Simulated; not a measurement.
# SrCaLaBiO6: results and run times by method

The system is a crystal of composition SrCaLaBiO6. A run at the r²SCAN level (20 atoms, 5×4×3 k mesh) needed 3.9 min, on 2 threads of an Intel Xeon at 2.5 GHz (Skylake/Cascade Lake). Every run below took under ten minutes.

Starting cell: 20 atoms, space group Pc, edges of 5.907, 6.129 and 10.357 Å, angles of 90°, 124.7° and 90°, 15.42 Å³ per atom. Relaxation of the atoms, computed with an electronic-structure code. Further output: populations, fields on a grid and field gradients. Settings: plane waves to 420 eV with PAW; a 5×4×3 k mesh; no spin polarisation. PBE took 6.1 min on 2 threads of an Intel Xeon at 2.5 GHz (Skylake/Cascade Lake). Result: gap 2.13 eV.

Cell: 20 atoms, space group Pc, edges of 5.907, 6.129 and 10.357 Å, angles of 90°, 124.7° and 90°, 15.42 Å³ per atom. Single point with forces, stress, populations and field gradients, computed with an electronic-structure code. Settings: plane waves to 500 eV with PAW; a 5×4×3 k mesh; no spin polarisation. r²SCAN took 3.9 min on 2 threads of an Intel Xeon at 2.5 GHz (Skylake/Cascade Lake). Result: gap 2.55 eV, pressure −4.0 GPa, largest force 0.323 eV/Å.

The r²SCAN run was launched with `dft run input.yaml --threads 2 --pin off --max-ram 5120MiB --backend cpu --events-out ev --progress --plain --runs-dir out`.

Each time is the wall time of a single run on a host shared with other jobs, which makes it rough. The times of the program are those of a development build of December 2026. Gaps are read on the k mesh, which can miss the band edges. The results hold for the settings shown, and need not be converged.
